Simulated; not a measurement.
The cost of calculations on InGa2AlP4

The system is a crystal of composition InGa2AlP4. A relaxation of cell and atoms at the r²SCAN level (16 atoms, 6×6×4 k mesh) needed 13 min, on 2 threads of a virtual AMD Turin (Zen 5).

Starting cell: 16 atoms, space group Pm, edges of 7.878, 7.878 and 7.894 Å, angles of 60.1°, 60.1° and 60°, 21.67 Å³ per atom. Relaxation of cell and atoms, run with an electronic-structure code. Further output: fields on a grid. Settings: plane waves to 500 eV with PAW; a 6×6×4 k mesh; no spin polarisation. r²SCAN took 13 min on 2 threads of a virtual AMD Turin (Zen 5). Result: relaxed volume 21.65 Å³/atom, gap 1.60 eV.

Starting cell: 16 atoms, space group Pm, edges of 7.856, 7.856 and 7.870 Å, angles of 60.1°, 60.1° and 60°, 21.49 Å³ per atom. Relaxation of cell and atoms, run with an electronic-structure code. Settings: plane waves to 420 eV with PAW; a 6×6×4 k mesh; no spin polarisation. PBEsol took 8.5 min on 2 threads of an Intel Xeon Platinum 8259CL (Cascade Lake). Result: relaxed volume 21.46 Å³/atom, gap 1.14 eV.

The r²SCAN run was launched with:
    dft run input.yaml --threads 2 --pin off --max-ram 5120MiB --backend cpu --events-out ev --progress --plain --runs-dir out

Times are wall-clock times, each measured once on a host shared with other jobs, which makes it rough. The times of the program are those of a development build of December 2026. Gaps are read on the k mesh, which can miss the band edges. The results hold for the settings shown, and need not be converged.
